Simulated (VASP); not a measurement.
# Al4C: results and run times by method

The system is a slab of composition Al4C. A run at the r²SCAN level (5 atoms, 7×7×1 k mesh) took 3.8 min in VASP, with 1 MPI rank on an AMD EPYC (Zen 5). Every run below took under five minutes.

Cell: 5 atoms, edges of 2.857, 4.040 and 19.743 Å, angles of 90°. Single point with forces and stress, computed with VASP 6.6.1. Settings: plane waves to 520 eV with PAW (Al, C); a 9×7×1 k mesh; no spin polarisation. PBE took 4.3 min with 1 MPI rank on an Intel Xeon Platinum 8259CL (Cascade Lake). Result: no gap, largest force 0.226 eV/Å.

Another structure of this composition: 5 atoms, edges of 2.812, 2.812 and 26.300 Å, angles of 90°, 90° and 120°. Single point with forces and stress, computed with VASP 6.6.1. Settings: plane waves to 580 eV with PAW (Al, C); a 7×7×1 k mesh; no spin polarisation. r²SCAN took 3.8 min with 1 MPI rank on an AMD EPYC (Zen 5). Result: no gap, largest force 1.511 eV/Å.

The forces show that the atoms are well away from equilibrium. The time of r²SCAN includes a first step with PBE, which took 37 s.

Each step of the r²SCAN run was launched with `mpirun -np 1 vasp_std > vasp.out`.

Times are wall-clock times, each measured once on a shared host, where other jobs can slow it. Results belong to these settings; their convergence is not shown here.
